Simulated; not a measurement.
# What PBE and r²SCAN cost for FePt

The system is a crystal of composition FePt. A run at the r²SCAN level (2 atoms, 6×6×6 k mesh) took 15 s, on 1 thread of an Arm Neoverse V1. Every run below took under ten minutes.

Cell: 2 atoms, space group F-43m, edges of 3.465 Å, angles of 60°, 14.71 Å³ per atom. Single points with forces, stress and populations, run with an electronic-structure code. Settings: a 6×6×6 k mesh; spin-polarised.
- PBE (plane waves to 420 eV with PAW): 2.4 s on 1 thread of an Intel Xeon 6975P-C (Granite Rapids); no gap, pressure 61.9 GPa, net moment 0.00 μB
- r²SCAN (plane waves to 500 eV with PAW): 15 s on 1 thread of an Arm Neoverse V1; no gap, pressure 83.3 GPa, net moment 3.28 μB

No cost ratio is given, since the runs differ in hardware and settings.

Starting cell: 2 atoms, space group F-43m, edges of 3.922 Å, angles of 60°, 21.33 Å³ per atom. Relaxation of cell and atoms, computed with an electronic-structure code. Further output: populations. Settings: plane waves to 500 eV with PAW; an 18×18×18 k mesh; spin-polarised. r²SCAN took 6.0 min on 1 thread of an Arm Neoverse V1. Result: relaxed volume 21.34 Å³/atom, no gap, net moment 4.04 μB.

The r²SCAN (single point) run was launched with `dft run input.yaml --threads 1 --pin off --max-ram 3072MiB --backend cpu --events-out ev --progress --plain --runs-dir out`.

Each time is the wall time of a single run on a host shared with other jobs, which makes it rough. The program was a development build of December 2026, and later builds may differ in speed. With spin, its times can include a search for a lower state. Some runs may not have reached the lowest state. The results hold for the settings shown, and need not be converged.
